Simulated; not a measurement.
Timings for ScPb4Sb3O13: PBE and r²SCAN

The system is a periodic cell of composition ScPb4Sb3O13. A run at the r²SCAN level (21 atoms, 4×4×4 k mesh) finished in 2.8 min, on 1 thread of an Arm Neoverse V1. Every run below took under five minutes.

Cell: 21 atoms, space group R3m, edges of 7.578 Å, angles of 60°, 14.66 Å³ per atom. Single points with forces, stress, populations and field gradients, run with an electronic-structure code. Settings: a 4×4×4 k mesh; no spin polarisation. Hardware for each run: 1 thread of an Arm Neoverse V1.

Method  Basis        Gap (eV)  Pressure (GPa)  Largest force (eV/Å)  Wall time  Notes
PBE     PAW, 420 eV  1.44      −0.1            0.129                 89 s
r²SCAN  PAW, 500 eV  1.80      −5.5            0.399                 2.8 min    also fields on a grid

No cost ratio is given, since the runs differ in settings.

The r²SCAN run was launched with:
    dft run input.yaml --threads 1 --pin off --max-ram 2560MiB --backend cpu --events-out ev --progress --plain --runs-dir out

Times are wall-clock times, each measured once on a host shared with other jobs, which makes it rough. The program was a development build of December 2026, and later builds may differ in speed. Gaps are read on the k mesh, which can miss the band edges. The results hold for the settings shown, and need not be converged.
